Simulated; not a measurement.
# The cost of calculations on TaIn4

The system is a crystal of composition TaIn4. A run at the r²SCAN level (10 atoms, 6×6×6 k mesh) finished in 91 s, on 1 thread of an Arm Neoverse V2.

Starting cell: 10 atoms, space group P4/mcc, edges of 6.068, 6.068 and 6.364 Å, angles of 90°, 23.43 Å³ per atom. Relaxation of cell and atoms, run with an electronic-structure code. Settings: plane waves to 420 eV with PAW; a 3×3×3 k mesh; no spin polarisation. PBE took 70 s on 1 thread of an Arm Neoverse V2. Result: relaxed volume 25.04 Å³/atom, no gap.

Another cell: 10 atoms, space group P4/mcc, edges of 6.680, 6.680 and 5.620 Å, angles of 90°, 25.07 Å³ per atom. Single point with forces and stress, computed with an electronic-structure code. Settings: plane waves to 500 eV with PAW; a 6×6×6 k mesh; no spin polarisation. r²SCAN took 91 s on 1 thread of an Arm Neoverse V2. Result: no gap, pressure −1.8 GPa, largest force 0.160 eV/Å.

The r²SCAN run was launched with `dft run input.yaml --threads 1 --pin off --max-ram 2560MiB --backend cpu --events-out ev --progress --plain --runs-dir out`.

Each time is the wall time of a single run on a host shared with other jobs, which makes it rough. The program was a development build of December 2026, and later builds may differ in speed. The results hold for the settings shown, and need not be converged.
